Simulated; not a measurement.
# How long does CCSD(T) take for C5H7B2FO?

C5H7B2FO (SMILES CC1=CBC=COB1F) has 16 atoms, and is taken here as neutral and with spin multiplicity 3, which need not be its ground state. A run at the CCSD(T)/def2-SVP level (161 basis functions) took 3.9 min, on 4 threads of an Arm Neoverse V2.

Neighbour distances include: C–O 1.36 Å, B–F 1.34 Å, B–O 1.39 Å, C–C 1.37 to 1.50 Å. Single points, computed with an electronic-structure code. Settings: unrestricted. Each run used 4 threads of an Arm Neoverse V2.
- MP2 (def2-TZVPP, 377 functions; 9 frozen orbitals): 32 s; energy −418.69035 hartree, correlation energy −1.41069 hartree
- CCSD(T) (def2-SVP, 161 functions; 9 frozen orbitals): 3.9 min; energy −418.04807 hartree, correlation energy −1.24618 hartree

No ratio is drawn from the two times, since the runs differ in settings.

The CCSD(T)/def2-SVP run was launched with `dft run input.yaml --threads 4 --pin off --max-ram 7830MiB --events-out events.jsonl --progress --plain --runs-dir runs`.

Times are wall-clock times, each measured once on a shared host, where other jobs can slow it. The program was a development build of December 2026, and later builds may differ in speed. Unless noted, its times include a search for a lower state from other starts. The results hold for the settings shown, and need not be converged.
